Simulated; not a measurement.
# Ru28: results and run times by method

The system is a slab of composition Ru28. A run at the r²SCAN+rVV10 level (28 atoms, 3×3×1 k mesh) finished in 2.2 min, on 8 threads of an Arm Neoverse V2. Every run below took under five minutes.

Cell: 28 atoms, edges of 8.100, 8.100 and 20.777 Å, angles of 90°, 90° and 60°. Single points with forces, computed with an electronic-structure code. Settings: a 3×3×1 k mesh; no spin polarisation. Hardware for each run: 8 threads of an Arm Neoverse V2.

| Method | Basis | Gap (eV) | Largest force (eV/Å) | Wall time |
| --- | --- | --- | --- | --- |
| RPBE | PAW, 420 eV | none | 1.185 | 30 s |
| revPBE-D3(BJ) | PAW, 420 eV | none | 1.158 | 29 s |
| r²SCAN+rVV10 | PAW, 500 eV | none | 1.207 | 2.2 min |

No ratio to RPBE is drawn for r²SCAN+rVV10, since the runs differ in settings. The forces show that the atoms are well away from equilibrium.

The r²SCAN+rVV10 run was launched with `dft run input.yaml --threads 8 --pin off --max-ram 15360MiB --backend cpu --events-out ev --progress --plain --runs-dir out`.

Each time is the wall time of a single run on a host shared with other jobs, which makes it rough. The program was a development build of December 2026, and later builds may differ in speed. The results hold for the settings shown, and need not be converged.
